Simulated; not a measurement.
CH9Al2NSi: results and run times by method

CH9Al2NSi has 14 atoms, and is taken here as neutral and with spin multiplicity 1. A run at the CCSD(T)/def2-SVP level (127 basis functions) needed 12 s, on 4 threads of an Arm Neoverse N1. Every run below took under a minute.

Neighbour distances include: Al–Si 2.73 Å, Al–Al 2.59 Å, Si–N 1.83 Å, Al–N 2.09 Å. Single points, computed with an electronic-structure code. Hardware for each run: 4 threads of an Arm Neoverse N1.

Method     Basis                       Energy (hartree)  Correlation energy (hartree)  HOMO–LUMO gap (eV)  Dipole (D)  Wall time  Notes
BLYP-D4    def2-TZVPP (314 functions)  −872.68467        –                             2.72                –           5.5 s
revPBE-D4  def2-TZVPP (314 functions)  −872.54700        –                             2.77                –           6.0 s
B97M-V     def2-TZVPP (314 functions)  −872.52768        –                             2.95                –           25 s
r²SCAN-D4  def2-TZVPP (314 functions)  −872.57876        –                             3.12                3.67        13 s       also forces
BHLYP-D4   def2-TZVPP (314 functions)  −872.67584        –                             6.11                –           9.0 s
HSE06-D4   def2-TZVPP (314 functions)  −872.23146        –                             3.67                –           9.5 s
PBE0-D4    def2-TZVPP (314 functions)  −872.25701        –                             4.42                –           9.0 s
B2PLYP     def2-TZVPP (314 functions)  −872.27063        –                             –                   –           16 s       17 frozen orbitals
MP2        def2-TZVPP (314 functions)  −871.10328        −0.68074                      –                   –           11 s       17 frozen orbitals
RPA@PBE    def2-TZVPP (314 functions)  −871.59212        −1.23570                      –                   –           15 s       17 frozen orbitals
CCSD(T)    def2-SVP (127 functions)    −870.67314        −0.63547                      –                   –           12 s       17 frozen orbitals

At the same numerical settings on the same kind of machine, B2PLYP/def2-TZVPP took about 2.8 times as long as BLYP-D4/def2-TZVPP, MP2/def2-TZVPP about 1.9 times and RPA@PBE/def2-TZVPP about 2.6 times. No ratio to BLYP-D4/def2-TZVPP is drawn for r²SCAN-D4/def2-TZVPP or CCSD(T)/def2-SVP, since the runs differ in settings.

The CCSD(T)/def2-SVP run was launched with:
    dft run in.yaml --threads 4 --pin off --events-out ev --progress --plain --max-ram 10444MiB

Each time is the wall time of a single run on a shared host, where other jobs can slow it. The program was a development build of December 2026, and later builds may differ in speed. Unless noted, its times include a search for a lower state from other starts. Results belong to these settings; their convergence is not shown here.
